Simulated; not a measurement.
# CH4AlNS at 6 levels of theory: results, times and hardware

CH4AlNS has 8 atoms, and is taken here as neutral and with spin multiplicity 1. A run at the CCSD(T)/def2-TZVPP level (202 basis functions) finished in 43 s, on 2 threads of an AMD EPYC 7B13 (Zen 3). Every run below took under a minute.

Neighbour distances include: N–S 1.67 Å, Al–N 1.74 Å, Al–C 1.92 Å, C–N 1.51 Å. Single points, computed with an electronic-structure code. Settings: def2-TZVPP (202 functions). Hardware for each run: 2 threads of an AMD EPYC 7B13 (Zen 3).

| Method | Energy (hartree) | Correlation energy (hartree) | HOMO–LUMO gap (eV) | Wall time | Notes |
| --- | --- | --- | --- | --- | --- |
| PBE-D4 | −735.46194 | – | – | 2.0 s |  |
| r²SCAN-D4 | −735.77140 | – | – | 3.7 s |  |
| B3LYP-D4 | −735.93300 | – | – | 2.6 s |  |
| PBE0-D4 | −735.51866 | – | 4.97 | 2.9 s |  |
| ωB97M-V | −735.80107 | – | – | 7.5 s |  |
| CCSD(T) | −734.77334 | −0.69444 | – | 43 s | 12 frozen orbitals |

At the same numerical settings on the same kind of machine, r²SCAN-D4 took about 1.8 times as long as PBE-D4, ωB97M-V about 3.7 times and CCSD(T) about 21 times.

The CCSD(T) run was launched with `dft run in.yaml --threads 2 --pin off --events-out ev --progress --plain --max-ram 4352MiB`.

Each time is the wall time of a single run on a shared host, where other jobs can slow it. The program was a development build of December 2026, and later builds may differ in speed. Unless noted, its times include a search for a lower state from other starts. The results hold for the settings shown, and need not be converged.
